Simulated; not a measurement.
# The cost of calculations on CH2BIn

CH2BIn (SMILES B=[CH][In]) has 5 atoms, and is taken here as neutral and with spin multiplicity 1. A run at the CCSD(T)/def2-TZVPP level (140 basis functions) needed 13 s, on 1 thread of an Intel Xeon 6975P-C (Granite Rapids).

Neighbour distances: In–C 2.32 Å, B–C 1.36 Å, C–H 1.09 Å, B–H 1.20 Å. Single points, computed with an electronic-structure code. Settings: core potential. Hardware for each run: 1 thread of an Intel Xeon 6975P-C (Granite Rapids).
- PBE0 (def2-TZVPD, 148 functions; also forces): 2.7 s; energy −254.17955 hartree, HOMO–LUMO gap 4.14 eV, dipole 1.90 D
- CCSD(T) (def2-TZVPP, 140 functions; 6 frozen orbitals): 13 s; energy −253.46169 hartree, correlation energy −0.56210 hartree

No cost ratio is given, since the runs differ in settings.

Another geometry was used too. Neighbour distances: In–C 2.30 Å, B–C 1.36 Å, C–H 1.08 Å, B–H 1.16 Å. Single point, computed with an electronic-structure code. Settings: def2-SVP (64 functions); no search from other starts; core potential. r²SCAN-D4 took 0.72 s on 1 thread of an Intel Xeon 6975P-C (Granite Rapids). Result: energy −254.21377 hartree, HOMO–LUMO gap 3.10 eV.

The CCSD(T)/def2-TZVPP run was launched with `dft run input.yaml --threads 1 --pin off --max-ram 2610MiB --events-out events.jsonl --progress --plain --runs-dir runs`.

Times are wall-clock times, each measured once on a shared host, where other jobs can slow it. The times of the program are those of a development build of December 2026. Unless noted, its times include a search for a lower state from other starts. Results belong to these settings; their convergence is not shown here.
